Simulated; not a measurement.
# The cost of calculations on C4H8OS

C4H8OS (SMILES COC1CCS1) has 14 atoms, and is taken here as neutral and with spin multiplicity 1. A run at the r²SCAN-D4/def2-SVP level (128 basis functions) needed 1.8 s, on 2 threads of an Intel Xeon at 2.7 GHz. Every run below took under ten seconds.

Neighbour distances: C–S 1.83 Å, C–O 1.39 to 1.41 Å, C–C 1.53 to 1.54 Å, C–H 1.09 to 1.10 Å. Single points, computed with an electronic-structure code. Each one ran with 2 threads of an Intel Xeon at 2.7 GHz.

| Method | Basis | Energy (hartree) | Wall time | Notes |
| --- | --- | --- | --- | --- |
| r²SCAN-D4 | def2-SVP (128 functions) | −630.15173 | 1.8 s | no search from other starts |
| HF | STO-3G (42 functions) | −621.29450 | 0.30 s |  |

No cost ratio is given, since the runs differ in settings.

The r²SCAN-D4/def2-SVP run was launched with `dft run input.yaml --threads 2 --pin off --max-ram 4350MiB --events-out events.jsonl --progress --plain --runs-dir runs`.

Each time is the wall time of a single run on a host shared with other jobs, which makes it rough. The program was a development build of December 2026, and later builds may differ in speed. Unless noted, its times include a search for a lower state from other starts. The results hold for the settings shown, and need not be converged.
